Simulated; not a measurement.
# Timings for Si2H2Cl4: PBE, CCSD(T) and more

Si2H2Cl4 (SMILES Cl[SiH](Cl)[SiH](Cl)Cl) has 8 atoms, and is taken here as neutral and with spin multiplicity 1. A run at the CCSD(T)/def2-TZVPP level (280 basis functions) took 5.0 min, on 4 threads of an Arm Neoverse V1. Every run below took under ten minutes.

Neighbour distances: Si–Cl 2.04 to 2.05 Å, Si–Si 2.34 Å, Si–H 1.48 Å. Single points, computed with an electronic-structure code. Hardware for each run: 4 threads of an Arm Neoverse V1.

| Method | Basis | Energy (hartree) | Correlation energy (hartree) | HOMO–LUMO gap (eV) | Dipole (D) | Wall time | Notes |
| --- | --- | --- | --- | --- | --- | --- | --- |
| PBE-D4 | def2-TZVPP (280 functions) | −2420.23732 | – | 5.11 | 1.21 | 3.8 s | also forces |
| r²SCAN-D4 | def2-TZVPP (280 functions) | −2421.11007 | – | 5.65 | 1.30 | 8.5 s | also forces |
| PBE0-D4 | def2-TZVPP (280 functions) | −2420.44203 | – | 7.17 | – | 7.0 s |  |
| ωB97M-V | def2-TZVPP (280 functions) | −2421.15069 | – | 11.06 | 1.35 | 22 s | also forces |
| ωB97X-V | def2-TZVPP (280 functions) | −2420.91366 | – | 11.54 | – | 15 s |  |
| B2PLYP | def2-TZVPP (280 functions) | −2420.51549 | – | – | – | 9.0 s | 30 frozen orbitals |
| MP2 | def2-QZVPP (480 functions) | −2418.46993 | −1.08226 | – | – | 29 s | 30 frozen orbitals |
| CCSD(T) | def2-TZVPP (280 functions) | −2418.42818 | −1.10926 | – | – | 5.0 min | 30 frozen orbitals |

With matching settings and hardware, r²SCAN-D4/def2-TZVPP took about 2.3 times as long as PBE-D4/def2-TZVPP, and ωB97M-V/def2-TZVPP about 5.9 times. No ratio to PBE-D4/def2-TZVPP is drawn for the other higher levels, since the runs differ in settings.

The CCSD(T)/def2-TZVPP run was launched with `dft run in.yaml --threads 4 --pin off --events-out ev --progress --plain --max-ram 10444MiB`.

Times are wall-clock times, each measured once on a shared host, where other jobs can slow it. The times of the program are those of a development build of December 2026. Unless noted, its times include a search for a lower state from other starts. Results belong to these settings; their convergence is not shown here.
